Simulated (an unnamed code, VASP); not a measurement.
# Timings for CrTeO: PBE, HSE06 and more

The system is a slab of composition CrTeO. A run at the HSE06 level (3 atoms, 6×6×1 k mesh) needed 59 s in the unnamed code, on 4 threads of an Arm Neoverse V2.

Cell: 3 atoms, edges of 3.136, 3.136 and 29.505 Å, angles of 90°, 90° and 120°. Single points with forces and stress, run with the unnamed code. Settings: no spin polarisation.

| Method | Basis | k mesh | Gap (eV) | Largest force (eV/Å) | Wall time | Hardware | Notes |
| --- | --- | --- | --- | --- | --- | --- | --- |
| PBE | PAW, 420 eV | 6×6×1 | none | 0.107 | 1.4 s | 4 threads, Arm Neoverse V2 |  |
| r²SCAN | PAW, 500 eV | 12×12×1 | none | 0.000 | 11 s | 4 threads, Arm Neoverse V1 | also bands on a path and fields on a grid |
| HSE06 | PAW, 420 eV | 6×6×1 | none | 0.543 | 59 s | 4 threads, Arm Neoverse V2 | also fields on a grid |

No ratio to PBE is drawn for r²SCAN or HSE06, since the runs differ in hardware or settings.

The cell is the same as above. Single points with forces and stress, run with VASP 6.6.1. Settings: no spin polarisation.

| Method | Basis | k mesh | Gap (eV) | Largest force (eV/Å) | Hardware | Notes |
| --- | --- | --- | --- | --- | --- | --- |
| PBE | PAW (Cr_pv, O, Te), 520 eV | 12×12×1 | none | 0.322 | 1 MPI rank, AMD EPYC (Zen 5) | also fields on a grid |
| r²SCAN | PAW (Cr_pv, O, Te), 580 eV | 12×12×1 | none | 0.054 | 1 MPI rank, AMD EPYC (Zen 5) |  |
| HSE06 | PAW (Cr_pv, O, Te), 520 eV | 6×6×1 | none | 0.492 | 1 MPI rank, Intel Xeon |  |

Another structure of this composition, at the start: 3 atoms, edges of 3.085, 3.085 and 29.930 Å, angles of 90°, 90° and 120°. Relaxation of the atoms and part of the cell, run with the unnamed code. Further output: fields on a grid. Settings: plane waves to 500 eV with PAW; a 12×12×1 k mesh; no spin polarisation. r²SCAN took 81 s on 4 threads of an Arm Neoverse N1. Result: no gap.

The HSE06 (unnamed code) run was launched with `dft run input.yaml --threads 4 --pin off --max-ram 4608MiB --backend cpu --events-out ev --progress --plain --runs-dir out`.

Times are wall-clock times, each measured once on a host shared with other jobs, which makes it rough. The unnamed code was a development build of December 2026, and later builds may differ in speed. The results hold for the settings shown, and need not be converged.
